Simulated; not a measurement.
# What r²SCAN and CCSD(T) cost for N2H2S

N2H2S (SMILES NN=S) has 5 atoms, and is taken here as neutral and with spin multiplicity 1. A run at the CCSD(T)/def2-TZVPP level (132 basis functions) took 8.4 s, on 1 thread of an Intel Xeon 6975P-C (Granite Rapids). Every run below took under ten seconds.

Neighbour distances: N–S 1.57 Å, N–N 1.30 Å, N–H 1.01 to 1.02 Å. Single points, run with an electronic-structure code. Each one ran with 1 thread of an Intel Xeon 6975P-C (Granite Rapids).
- r²SCAN-D4 (def2-SVP, 56 functions; no search from other starts): 0.52 s; energy −508.53750 hartree
- HF (STO-3G, 21 functions): 0.08 s; energy −501.70836 hartree

No cost ratio is given, since the runs differ in settings.

Another geometry was used too. Neighbour distances: N–S 1.61 Å, N–N 1.28 Å, N–H 1.01 to 1.03 Å. Single point, computed with an electronic-structure code. Settings: def2-TZVPP (132 functions). CCSD(T) (7 frozen orbitals) took 8.4 s on 1 thread of an Intel Xeon 6975P-C (Granite Rapids). Result: energy −508.20824 hartree, correlation energy −0.63765 hartree.

The CCSD(T)/def2-TZVPP run was launched with `dft run input.yaml --threads 1 --pin off --max-ram 2610MiB --events-out events.jsonl --progress --plain --runs-dir runs`.

Times are wall-clock times, each measured once on a shared host, where other jobs can slow it. The program was a development build of December 2026, and later builds may differ in speed. Unless noted, its times include a search for a lower state from other starts. The results hold for the settings shown, and need not be converged.
